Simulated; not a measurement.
# How long does CCSDT(Q) take for GaGeH3?

GaGeH3 has 5 atoms, and is taken here as neutral and with spin multiplicity 3, which need not be its ground state. A run at the CCSDT(Q)/cc-pVDZ level (69 basis functions) needed 14 s, on one NVIDIA H100 GPU and 2 threads of an AMD EPYC 7R13 (Zen 3). Every run below took under five minutes.

Neighbour distances: Ga–Ge 2.62 Å, Ge–H 1.55 Å. Single points, computed with an electronic-structure code. Settings: cc-pVDZ (69 functions); unrestricted.

| Method | Energy (hartree) | Correlation energy (hartree) | Dipole (D) | Wall time | Hardware | Notes |
| --- | --- | --- | --- | --- | --- | --- |
| PBE | −4002.89526 | – | – | 25 s | 1 thread, AMD EPYC 7R13 (Zen 3) |  |
| r²SCAN | −4003.48272 | – | 0.04 | 2.5 min | 1 thread, AMD EPYC 7R13 (Zen 3) | also forces |
| HF | −4000.23602 | – | – | 18 s | 1 thread, AMD EPYC 7R13 (Zen 3) |  |
| B3LYP | −4003.61086 | – | – | 55 s | 1 thread, AMD EPYC 7R13 (Zen 3) |  |
| PBE0 | −4002.99356 | – | 0.04 | 55 s | 1 thread, AMD EPYC 7R13 (Zen 3) | also forces |
| B2PLYP | −4002.66649 | – | – | 80 s | 1 thread, AMD EPYC 7R13 (Zen 3) | 28 frozen orbitals |
| RPA@PBE | −4000.48908 | −0.29474 | – | 48 s | 1 thread, AMD EPYC 7R13 (Zen 3) | 28 frozen orbitals |
| CCSD(T) | −4000.40599 | −0.16997 | – | 33 s | 1 thread, AMD EPYC 7R13 (Zen 3) | 28 frozen orbitals; also forces |
| CCSDT(Q) | −4000.40729 | −0.17126 | – | 14 s | 1 × NVIDIA H100 + 2 threads, AMD EPYC 7R13 (Zen 3) | 28 frozen orbitals |

No ratio to PBE is drawn for the higher levels, because of different hardware or settings or searches for a lower state. CCSDT(Q) lies 1.30 millihartree below CCSD(T). A busy host probably lengthened the run of CCSDT(Q).

The CCSDT(Q) run was launched with `dft run in.yaml --threads 2 --pin off --events-out ev --progress --plain --max-ram 24576MiB --backend cuda --devices 0, --max-vram 18GiB`.

Times are wall-clock times, each measured once on a shared host, where other jobs can slow it. Other jobs may have used the GPU too. The times of the program are those of a development build of December 2026. Unless noted, its times include a search for a lower state from other starts. Results belong to these settings; their convergence is not shown here.
